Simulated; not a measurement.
# How long does r²SCAN take for InGa15N16?

The system is a periodic cell of composition InGa15N16. A run at the r²SCAN level (32 atoms, 6×6×4 k mesh) needed 29 s, on 8 threads of an Intel Xeon 6975P-C (Granite Rapids). Every run below took under five minutes.

Cell: 32 atoms, space group P3m1, edges of 6.409, 6.409 and 10.441 Å, angles of 90°, 90° and 120°, 11.61 Å³ per atom. Single points with forces, stress and bands on a path, computed with an electronic-structure code. Settings: a 6×6×4 k mesh; no spin polarisation. Each run used 8 threads of an Intel Xeon 6975P-C (Granite Rapids).
- PBEsol (plane waves to 420 eV with PAW): 76 s; gap 1.62 eV, pressure 0.0 GPa, largest force 0.001 eV/Å
- r²SCAN (plane waves to 500 eV with PAW; also fields on a grid): 29 s; gap 2.07 eV, pressure 0.1 GPa, largest force 0.049 eV/Å

No ratio is drawn from the two times, since the runs differ in settings.

The r²SCAN run was launched with `dft run input.yaml --threads 8 --pin off --max-ram 22528MiB --backend cpu --events-out ev --progress --plain --runs-dir out`.

Each time is the wall time of a single run on a shared host, where other jobs can slow it. The program was a development build of December 2026, and later builds may differ in speed. Gaps are read on the k mesh, which can miss the band edges. The results hold for the settings shown, and need not be converged.
